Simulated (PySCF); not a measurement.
# ErBr4 at 4 levels of theory: results, times and hardware

ErBr4 has 5 atoms, and is taken here with a charge of −1 and with spin multiplicity 1. A run at the TPSSh level (161 basis functions) needed 33 s in PySCF, on 4 threads of an Intel Xeon at 2.5 GHz (Skylake/Cascade Lake), building on an earlier run. Every run below took under a minute.

Neighbour distances: Er–Br 2.68 Å. Single points with forces, computed with PySCF 2.14.0. Settings: Er lcecp-1-SVP with ECP57, Br def2-SVP (161 functions); density fitting; 11 f electrons in the core, outside the multiplicity; started from an earlier run. Each one ran with 4 threads of an Intel Xeon at 2.5 GHz (Skylake/Cascade Lake).

| Method | Energy (hartree) | HOMO–LUMO gap (eV) | Wall time |
| --- | --- | --- | --- |
| BLYP | −10334.13648 | 5.34 | 19 s |
| BP86 | −10335.22814 | 5.35 | 23 s |
| HF | −10326.69786 | 12.45 | 21 s |
| TPSSh | −10333.74987 | 6.43 | 33 s |

No ratio to BLYP is drawn for TPSSh, because of a start from an earlier run.

The TPSSh run was launched with `OMP_NUM_THREADS=4 python run.py`.

Times are wall-clock times, each measured once on a host shared with other jobs, which makes it rough. The results hold for the settings shown, and need not be converged.
